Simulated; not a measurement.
# The cost of calculations on C4H3N3O2

C4H3N3O2 (SMILES O=CC(=O)c1nc[nH]n1) has 12 atoms, and is taken here as neutral and with spin multiplicity 1. A run at the CCSD(T)/def2-SVP level (141 basis functions) took 40 s, on 4 threads of an Arm Neoverse V1. Every run below took under a minute.

Neighbour distances include: C–O 1.20 to 1.21 Å, N–N 1.32 Å, C–N 1.31 to 1.36 Å, C–C 1.48 to 1.53 Å. Single points, run with an electronic-structure code. Each one ran with 4 threads of an Arm Neoverse V1.
- MP2 (def2-TZVPP, 321 functions; 9 frozen orbitals): 11 s; energy −468.08532 hartree, correlation energy −1.66082 hartree
- CCSD(T) (def2-SVP, 141 functions; 9 frozen orbitals): 40 s; energy −467.30686 hartree, correlation energy −1.42682 hartree

No cost ratio is given, since the runs differ in settings.

Another geometry was used too. Neighbour distances include: C–O 1.19 to 1.21 Å, N–N 1.32 Å, C–N 1.30 to 1.36 Å, C–C 1.47 to 1.53 Å. Single point, computed with an electronic-structure code. Settings: def2-SVP (141 functions); no search from other starts. r²SCAN-D4 took 2.0 s on 4 threads of an Arm Neoverse V1. Result: energy −468.29085 hartree.

The CCSD(T)/def2-SVP run was launched with `dft run input.yaml --threads 4 --pin off --max-ram 7830MiB --events-out events.jsonl --progress --plain --runs-dir runs`.

Each time is the wall time of a single run on a host shared with other jobs, which makes it rough. The program was a development build of December 2026, and later builds may differ in speed. Unless noted, its times include a search for a lower state from other starts. Results belong to these settings; their convergence is not shown here.
